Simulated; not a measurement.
# SnHOBrCl2 at 11 levels of theory: results, times and hardware

SnHOBrCl2 (SMILES [OH][Sn]([Cl])([Cl])[Br]) has 6 atoms, and is taken here as neutral and with spin multiplicity 1. A run at the CCSD(T)/def2-TZVPP level (227 basis functions) finished in 3.8 min, on 4 threads of an Arm Neoverse V2.

Neighbour distances: Sn–Br 2.44 Å, Sn–Cl 2.28 to 2.30 Å, Sn–O 1.93 Å, O–H 0.96 Å. Single points, computed with an electronic-structure code. Settings: core potential. Hardware for each run: 4 threads of an Arm Neoverse V2.

| Method | Basis | Energy (hartree) | Correlation energy (hartree) | HOMO–LUMO gap (eV) | Dipole (D) | Wall time | Notes |
| --- | --- | --- | --- | --- | --- | --- | --- |
| LDA | def2-TZVPP (227 functions) | −3777.50858 | – | 3.85 | – | 1.1 s |  |
| BLYP-D4 | def2-TZVPP (227 functions) | −3784.87821 | – | 3.89 | – | 1.9 s |  |
| B97M-V | def2-TZVPP (227 functions) | −3784.18890 | – | 4.74 | – | 8.5 s |  |
| r²SCAN-D4 | def2-TZVPP (227 functions) | −3784.88410 | – | 4.54 | 1.54 | 5.5 s | also forces |
| BHLYP-D4 | def2-TZVPP (227 functions) | −3784.80479 | – | 8.39 | – | 4.3 s |  |
| HSE06-D4 | def2-TZVPP (227 functions) | −3784.22717 | – | 5.49 | – | 4.4 s |  |
| PBE0-D4 | def2-TZVPP (227 functions) | −3784.24280 | – | 6.26 | – | 3.6 s |  |
| B2PLYP | def2-TZVPP (227 functions) | −3784.01151 | – | – | – | 6.0 s | 24 frozen orbitals |
| MP2 | def2-QZVPP (398 functions) | −3782.31839 | −1.79346 | – | – | 16 s | 24 frozen orbitals |
| RPA@PBE | def2-TZVPP (227 functions) | −3782.16719 | −1.80192 | – | – | 5.5 s | 24 frozen orbitals |
| CCSD(T) | def2-TZVPP (227 functions) | −3781.71417 | −1.27134 | – | – | 3.8 min | 24 frozen orbitals |

With matching settings and hardware, B2PLYP/def2-TZVPP took about 5.2 times as long as LDA/def2-TZVPP, RPA@PBE/def2-TZVPP about 4.8 times and CCSD(T)/def2-TZVPP about 200 times. No ratio to LDA/def2-TZVPP is drawn for r²SCAN-D4/def2-TZVPP or MP2/def2-QZVPP, since the runs differ in settings.

The CCSD(T)/def2-TZVPP run was launched with `dft run in.yaml --threads 4 --pin off --events-out ev --progress --plain --max-ram 10444MiB`.

Times are wall-clock times, each measured once on a shared host, where other jobs can slow it. The program was a development build of December 2026, and later builds may differ in speed. Unless noted, its times include a search for a lower state from other starts. The results hold for the settings shown, and need not be converged.
